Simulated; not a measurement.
# The cost of calculations on CH3Si

CH3Si has 5 atoms, and is taken here with a charge of +1 and with spin multiplicity 1. A run at the CCSDT(Q)/cc-pVTZ level (106 basis functions) took 18 s, on one NVIDIA H100 GPU and 2 threads of an AMD EPYC 7R13 (Zen 3).

Neighbour distances: Si–C 1.89 Å, C–H 1.09 to 1.10 Å. Single points, run with an electronic-structure code.

| Method | Basis | Energy (hartree) | Correlation energy (hartree) | HOMO–LUMO gap (eV) | Wall time | Hardware | Notes |
| --- | --- | --- | --- | --- | --- | --- | --- |
| PBE | cc-pVTZ (106 functions) | −328.86799 | – | 2.84 | 0.97 s | 1 thread, AMD EPYC 7R13 (Zen 3) |  |
| r²SCAN | cc-pVTZ (106 functions) | −329.01457 | – | – | 3.5 s | 1 thread, AMD EPYC 7R13 (Zen 3) |  |
| HF | cc-pVDZ (47 functions) | −328.23007 | – | 10.84 | 0.18 s | 1 thread, Arm Neoverse V2 | no search from other starts |
| B3LYP | cc-pVTZ (106 functions) | −329.10094 | – | – | 3.1 s | 1 thread, AMD EPYC 7R13 (Zen 3) |  |
| HSE06 | cc-pVTZ (106 functions) | −328.89098 | – | – | 1.1 s | 1 thread, AMD EPYC 7R13 (Zen 3) |  |
| PBE0 | cc-pVTZ (106 functions) | −328.89986 | – | 4.90 | 2.2 s | 1 thread, AMD EPYC 7R13 (Zen 3) |  |
| B2PLYP | cc-pVTZ (106 functions) | −328.91932 | – | – | 2.5 s | 1 thread, AMD EPYC 7R13 (Zen 3) | 6 frozen orbitals |
| MP2 | cc-pVDZ (47 functions) | −328.43334 | −0.20327 | – | 0.48 s | 1 thread, Arm Neoverse V2 | 6 frozen orbitals; unrestricted |
| RPA@PBE | cc-pVTZ (106 functions) | −328.69337 | −0.46061 | – | 2.4 s | 1 thread, AMD EPYC 7R13 (Zen 3) | 6 frozen orbitals |
| CCSD(T) | cc-pVTZ (106 functions) | −328.54120 | −0.28812 | – | 2.4 s | 1 thread, AMD EPYC 7R13 (Zen 3) | 6 frozen orbitals |
| BCCD(T) | cc-pVTZ (106 functions) | −328.54127 | −0.28819 | – | 3.5 s | 1 thread, AMD EPYC 7R13 (Zen 3) | 6 frozen orbitals |
| CCSDT | cc-pVDZ (47 functions) | −328.47513 | −0.24506 | – | 2.8 s | 1 thread, Arm Neoverse V2 | 6 frozen orbitals |
| CCSDT(Q) | cc-pVDZ (47 functions) | −328.47552 | −0.24545 | – | 4.9 s | 1 thread, Arm Neoverse V2 | 6 frozen orbitals |
| CCSDT(Q) | cc-pVTZ (106 functions) | −328.54240 | −0.28932 | – | 18 s | 1 × NVIDIA H100 + 2 threads, AMD EPYC 7R13 (Zen 3) | 6 frozen orbitals |
| CCSDTQ | STO-3G (17 functions) | −324.64247 | −0.11457 | – | 69 s | 1 thread, Arm Neoverse V2 | 6 frozen orbitals; unrestricted; also forces |

At the same numerical settings on the same kind of machine, RPA@PBE/cc-pVTZ took about 2.3 times as long as HSE06/cc-pVTZ, and CCSD(T)/cc-pVTZ about 2.3 times. No ratio to HSE06/cc-pVTZ is drawn for some of the others, because of different hardware or settings or possibly different loads on the hosts. CCSDT(Q)/cc-pVTZ lies 1.20 millihartree below CCSD(T)/cc-pVTZ. A busy host probably lengthened several of these runs.

The CCSDT(Q)/cc-pVTZ run was launched with `dft run in.yaml --threads 2 --pin off --events-out ev --progress --plain --max-ram 24576MiB --backend cuda --devices 0, --max-vram 18GiB`.

Each time is the wall time of a single run on a host shared with other jobs, which makes it rough. Other jobs may have used the GPU too. The times of the program are those of a development build of December 2026. Unless noted, its times include a search for a lower state from other starts. The results hold for the settings shown, and need not be converged.
